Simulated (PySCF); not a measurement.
ErH2S2: results and run times by method

ErH2S2 has 5 atoms, and is taken here with a charge of +1 and with spin multiplicity 1. A run at the B3LYP level (79 basis functions) finished in 2.5 s in PySCF, on 2 threads of an Arm Neoverse V2, building on an earlier run.

Neighbour distances: Er–S 2.47 Å, S–H 1.36 Å. Single points with forces, computed with PySCF 2.14.0. Settings: Er lcecp-1-SVP with ECP57, S def2-SVP, H def2-SVP (79 functions); density fitting; 11 f electrons in the core, outside the multiplicity; started from an earlier run. Hardware for each run: 2 threads of an Arm Neoverse V2.

Method     Energy (hartree)  HOMO–LUMO gap (eV)  Wall time
BLYP       −835.37862        2.59                2.8 s
revPBE     −835.30576        2.86                2.8 s
B3LYP      −835.46269        4.01                2.5 s
CAM-B3LYP  −835.38883        6.51                3.5 s

No ratio to BLYP is drawn for B3LYP or CAM-B3LYP, because of a start from an earlier run.

The B3LYP run was launched with:
    OMP_NUM_THREADS=2 python run.py

Times are wall-clock times, each measured once on a shared host, where other jobs can slow it. The results hold for the settings shown, and need not be converged.
